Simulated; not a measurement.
# CH4GaO at 3 levels of theory: results, times and hardware

CH4GaO (SMILES [CH3][Ga+][OH]) has 7 atoms, and is taken here with a charge of +1 and with spin multiplicity 1. A run at the CCSD(T)/def2-TZVP level (134 basis functions) finished in 13 s, on 2 threads of an Intel Xeon Platinum 8259CL (Cascade Lake). Every run below took under a minute.

Neighbour distances: Ga–O 1.71 Å, Ga–C 1.92 Å, O–H 0.97 Å, C–H 1.09 Å. Single points, computed with an electronic-structure code. Hardware for each run: 2 threads of an Intel Xeon Platinum 8259CL (Cascade Lake).

| Method | Basis | Energy (hartree) | Correlation energy (hartree) | HOMO–LUMO gap (eV) | Wall time | Notes |
| --- | --- | --- | --- | --- | --- | --- |
| PBE0 | def2-TZVPD (167 functions) | −2040.00945 | – | 8.06 | 3.9 s | also forces |
| CCSD(T) | def2-TZVP (134 functions) | −2038.77790 | −0.64504 | – | 13 s | 11 frozen orbitals |

No ratio is drawn from the two times, since the runs differ in settings.

Another geometry was used too. Neighbour distances: Ga–O 1.68 Å, Ga–C 2.05 Å, O–H 0.96 Å, C–H 1.09 Å. Single point, computed with an electronic-structure code. Settings: def2-SVP (80 functions); no search from other starts. r²SCAN-D4 took 1.5 s on 2 threads of an Intel Xeon Platinum 8259CL (Cascade Lake). Result: energy −2039.92586 hartree.

The CCSD(T)/def2-TZVP run was launched with `dft run input.yaml --threads 2 --pin off --max-ram 4350MiB --events-out events.jsonl --progress --plain --runs-dir runs`.

Times are wall-clock times, each measured once on a host shared with other jobs, which makes it rough. The program was a development build of December 2026, and later builds may differ in speed. Unless noted, its times include a search for a lower state from other starts. The results hold for the settings shown, and need not be converged.
